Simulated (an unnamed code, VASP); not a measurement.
# What HSE06 cost for In3GaP4

The system is an interface cell of composition In3GaP4. A run at the HSE06 level (8 atoms, 4×3×2 k mesh) needed 7.4 s in the unnamed code, on one NVIDIA GB300 GPU and 8 threads of an Arm Neoverse V2.

Cell: 8 atoms, edges of 3.846, 5.438 and 8.548 Å, angles of 90°. Single points with forces, populations and analysis of states, run with the unnamed code. Settings: a 4×3×2 k mesh; no spin polarisation. Each run used one NVIDIA GB300 GPU and 8 threads of an Arm Neoverse V2.

| Method | Basis | Gap (eV) | Largest force (eV/Å) | Wall time |
| --- | --- | --- | --- | --- |
| r²SCAN | PAW, 500 eV | 0.50 | 0.057 | 2.6 s |
| HSE06 | PAW, 420 eV | 0.91 | 0.043 | 7.4 s |

No ratio is drawn from the two times, since the runs differ in settings.

The cell is the same as above. Single point with forces and stress, run with VASP 6.6.1. Settings: plane waves to 400 eV with PAW (Ga_d, In_d, P); a 6×4×3 k mesh; no spin polarisation; PBEsol, with 1 MPI rank on an Intel Xeon Platinum 8488C (Sapphire Rapids). Result: gap 0.22 eV, largest force 0.006 eV/Å.

A busy host probably lengthened the run of PBEsol.

The HSE06 run was launched with `dft run in.yaml --threads 8 --pin off --max-ram 118750MiB --runs-dir r --events-out ev --progress --plain --backend cuda --devices 0,`.

Times are wall-clock times, each measured once on a shared host, where other jobs can slow it. Other jobs may have used the GPU too. The unnamed code was a development build of December 2026, and later builds may differ in speed. Gaps lie between the cell's highest filled and lowest empty level on the k mesh. The results hold for the settings shown, and need not be converged.
